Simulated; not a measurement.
# How long does CCSD(T) take for C4H9NSSe?

C4H9NSSe (SMILES CC(=S)C([SeH])CN) has 16 atoms, and is taken here as neutral and with spin multiplicity 1. A run at the CCSD(T)/def2-SVP level (165 basis functions) needed 78 s, on 4 threads of an Arm Neoverse V1. Every run below took under five minutes.

Neighbour distances include: C–Se 1.98 Å, C–S 1.63 Å, C–N 1.44 Å, C–C 1.50 to 1.53 Å. Single points, computed with an electronic-structure code. Each one ran with 4 threads of an Arm Neoverse V1.

| Method | Basis | Energy (hartree) | Correlation energy (hartree) | Wall time | Notes |
| --- | --- | --- | --- | --- | --- |
| MP2 | def2-TZVPP (371 functions) | −3009.94384 | −1.34811 | 21 s | 19 frozen orbitals |
| CCSD(T) | def2-SVP (165 functions) | −3009.13157 | −1.20639 | 78 s | 19 frozen orbitals |

No ratio is drawn from the two times, since the runs differ in settings.

Another geometry was used too. Neighbour distances include: C–Se 2.02 Å, C–S 1.63 Å, C–N 1.44 Å, C–C 1.48 to 1.54 Å. Single point, computed with an electronic-structure code. Settings: def2-SVP (165 functions); no search from other starts. r²SCAN-D4 took 3.3 s on 4 threads of an Arm Neoverse V1. Result: energy −3011.58841 hartree.

The CCSD(T)/def2-SVP run was launched with `dft run input.yaml --threads 4 --pin off --max-ram 7830MiB --events-out events.jsonl --progress --plain --runs-dir runs`.

Each time is the wall time of a single run on a shared host, where other jobs can slow it. The program was a development build of December 2026, and later builds may differ in speed. Unless noted, its times include a search for a lower state from other starts. The results hold for the settings shown, and need not be converged.
